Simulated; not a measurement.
# The cost of calculations on C5H5BFP

C5H5BFP (SMILES Bc1pcccc1F) has 13 atoms, and is taken here as neutral and with spin multiplicity 1. A run at the CCSD(T)/def2-SVP level (141 basis functions) took 38 s, on 2 threads of an Intel Xeon Platinum 8259CL (Cascade Lake). Every run below took under a minute.

Neighbour distances include: C–P 1.75 to 1.77 Å, C–F 1.35 Å, C–C 1.40 to 1.41 Å, B–C 1.54 Å. Single points, computed with an electronic-structure code. Each run used 2 threads of an Intel Xeon Platinum 8259CL (Cascade Lake).

| Method | Basis | Energy (hartree) | Correlation energy (hartree) | Wall time | Notes |
| --- | --- | --- | --- | --- | --- |
| MP2 | def2-TZVPP (329 functions) | −658.47822 | −1.27055 | 20 s | 12 frozen orbitals |
| CCSD(T) | def2-SVP (141 functions) | −657.84446 | −1.11521 | 38 s | 12 frozen orbitals |

No cost ratio is given, since the runs differ in settings.

Another geometry was used too. Neighbour distances include: C–P 1.74 to 1.76 Å, C–F 1.35 Å, C–C 1.38 to 1.39 Å, B–C 1.55 Å. Single point, run with an electronic-structure code. Settings: def2-SVP (141 functions); no search from other starts. r²SCAN-D4 took 3.6 s on 2 threads of an Intel Xeon Platinum 8259CL (Cascade Lake). Result: energy −659.01326 hartree, HOMO–LUMO gap 3.50 eV.

The CCSD(T)/def2-SVP run was launched with `dft run input.yaml --threads 2 --pin off --max-ram 5220MiB --events-out events.jsonl --progress --plain --runs-dir runs`.

Each time is the wall time of a single run on a shared host, where other jobs can slow it. The times of the program are those of a development build of December 2026. Unless noted, its times include a search for a lower state from other starts. The results hold for the settings shown, and need not be converged.
